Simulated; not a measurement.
Timings for PS2: PBE, RPA@PBE and more

PS2 has 3 atoms, and is taken here as neutral and with spin multiplicity 6, which need not be its ground state. A run at the RPA@PBE/cc-pVDZ level (54 basis functions) took 33 s, on 1 thread of an Arm Neoverse V1. Every run below took under five minutes.

Neighbour distances: P–S 2.02 Å. Single points, computed with an electronic-structure code. Settings: cc-pVDZ (54 functions); unrestricted. Each one ran with 1 thread of an Arm Neoverse V1.

Method   Energy (hartree)  Correlation energy (hartree)  Dipole (D)  Wall time  Notes
PBE      −1136.98855       –                             –           18 s
B97M-V   −1137.17923       –                             –           1.7 min
r²SCAN   −1137.40260       –                             0.38        94 s       also forces
HF       −1135.56869       –                             –           7.0 s
B3LYP    −1137.51882       –                             –           15 s
r²SCANh  −1137.39392       –                             –           39 s
ωB97M-V  −1137.38925       –                             0.91        41 s       also forces
B2PLYP   −1137.05658       –                             –           15 s       15 frozen orbitals
MP2      −1135.86948       −0.30077                      –           21 s       15 frozen orbitals; also forces
RPA@PBE  −1136.09439       −0.58140                      –           33 s       15 frozen orbitals

No ratio to PBE is drawn for the higher levels, because of different settings or searches for a lower state.

The RPA@PBE run was launched with:
    dft run in.yaml --threads 1 --pin off --events-out ev --progress --plain --max-ram 2393MiB

Times are wall-clock times, each measured once on a host shared with other jobs, which makes it rough. The times of the program are those of a development build of December 2026. Unless noted, its times include a search for a lower state from other starts. The results hold for the settings shown, and need not be converged.
